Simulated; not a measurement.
# What PBE and CCSD(T) cost for CH9BFN

CH9BFN has 13 atoms, and is taken here as neutral and with spin multiplicity 1. A run at the CCSD(T)/def2-TZVPP level (250 basis functions) finished in 94 s, on 4 threads of an Arm Neoverse V2. Every run below took under five minutes.

Neighbour distances include: B–F 1.60 Å, B–C 1.60 Å, N–H 1.01 to 1.21 Å, C–H 1.10 Å. No bond of normal length joins CH5BF and NH4, which come within 1.20 Å. The geometry need not be a minimum. Single points, run with an electronic-structure code. Each one ran with 4 threads of an Arm Neoverse V2.

| Method | Basis | Energy (hartree) | Correlation energy (hartree) | HOMO–LUMO gap (eV) | Wall time | Notes |
| --- | --- | --- | --- | --- | --- | --- |
| LDA | def2-TZVPP (250 functions) | −221.26617 | – | – | 0.85 s |  |
| PBE-D4 | def2-TZVPP (250 functions) | −222.80186 | – | – | 1.4 s |  |
| B97M-V | def2-TZVPP (250 functions) | −223.03261 | – | – | 5.5 s |  |
| r²SCAN-D4 | def2-TZVPP (250 functions) | −222.95342 | – | – | 2.6 s |  |
| HF | STO-3G (29 functions) | −218.76756 | – | – | 0.10 s |  |
| B3LYP-D4 | def2-TZVPP (250 functions) | −223.09948 | – | – | 1.6 s |  |
| PBE0-D4 | def2-TZVPP (250 functions) | −222.82345 | – | 6.79 | 1.7 s |  |
| ωB97M-V | def2-TZVPP (250 functions) | −222.96147 | – | – | 4.9 s |  |
| PBE-QIDH | def2-TZVPP (250 functions) | −222.79326 | – | – | 3.3 s | 4 frozen orbitals |
| MP2 | def2-QZVPP (498 functions) | −222.65519 | −0.88266 | – | 15 s | 4 frozen orbitals |
| RPA@PBE | def2-TZVPP (250 functions) | −223.07420 | −1.35605 | – | 3.5 s | 4 frozen orbitals |
| CCSD(T) | def2-TZVPP (250 functions) | −222.65416 | −0.89198 | – | 94 s | 4 frozen orbitals |

With matching settings and hardware, PBE-QIDH/def2-TZVPP took about 2.3 times as long as PBE-D4/def2-TZVPP, RPA@PBE/def2-TZVPP about 2.5 times and CCSD(T)/def2-TZVPP about 67 times. No ratio to PBE-D4/def2-TZVPP is drawn for MP2/def2-QZVPP, since the runs differ in settings.

The CCSD(T)/def2-TZVPP run was launched with `dft run in.yaml --threads 4 --pin off --events-out ev --progress --plain --max-ram 9574MiB`.

Times are wall-clock times, each measured once on a host shared with other jobs, which makes it rough. The times of the program are those of a development build of December 2026. Unless noted, its times include a search for a lower state from other starts. Results belong to these settings; their convergence is not shown here.
